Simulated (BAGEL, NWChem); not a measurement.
# The cost of calculations on ZnHOCl

ZnHOCl has 4 atoms, and is taken here with a charge of +1 and with spin multiplicity 2. A run at the ωB97X/6-31G* level (68 basis functions) took 31 s in NWChem, on 1 thread of an AMD EPYC 9R14 (Zen 4).

Neighbour distances: Zn–Cl 2.08 Å, Zn–O 1.77 Å, O–H 0.96 Å. Single point, run with NWChem 7.3.0. Settings: 6-31G* (68 functions); unrestricted; density fitting with weigend coulomb fitting. ωB97X took 31 s on 1 thread of an AMD EPYC 9R14 (Zen 4). Result: energy −2314.74333 hartree.

The geometry is the same as above. Single point, computed with BAGEL 1.2.2. Settings: def2-SVPD (92 functions); restricted open-shell; density fitting with qzvpp-jkfit. HF took 5.1 s on 1 thread of an Intel Xeon 6975P-C (Granite Rapids). Result: energy −2311.97078 hartree.

The ωB97X/6-31G* run was launched with `nwchem clhozn.nw > clhozn.out`.

Times are wall-clock times, each measured once on a shared host, where other jobs can slow it. The results hold for the settings shown, and need not be converged.
